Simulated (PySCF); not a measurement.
# CHfO3 at 2 levels of theory: results, times and hardware

CHfO3 has 5 atoms, and is taken here with a charge of +2 and with spin multiplicity 1. A run at the r²SCAN level (88 basis functions) took 3.4 s in PySCF, on 2 threads of an Intel Xeon 6975P-C (Granite Rapids), building on an earlier run. Every run below took under ten seconds.

Neighbour distances: Hf–O 1.68 to 2.11 Å, C–O 1.13 to 1.21 Å. Single points with forces, computed with PySCF 2.14.0. Settings: Hf def2-SVP with ECP60, O def2-SVP, C def2-SVP (88 functions); density fitting; started from an earlier run. Hardware for each run: 2 threads of an Intel Xeon 6975P-C (Granite Rapids).

| Method | Energy (hartree) | HOMO–LUMO gap (eV) | Wall time |
| --- | --- | --- | --- |
| M06-L | −310.91370 | 4.83 | 3.5 s |
| r²SCAN | −310.78973 | 4.57 | 3.4 s |

No ratio is drawn from the two times, because of a start from an earlier run.

The r²SCAN run was launched with `OMP_NUM_THREADS=2 python run.py`.

Times are wall-clock times, each measured once on a host shared with other jobs, which makes it rough. The results hold for the settings shown, and need not be converged.
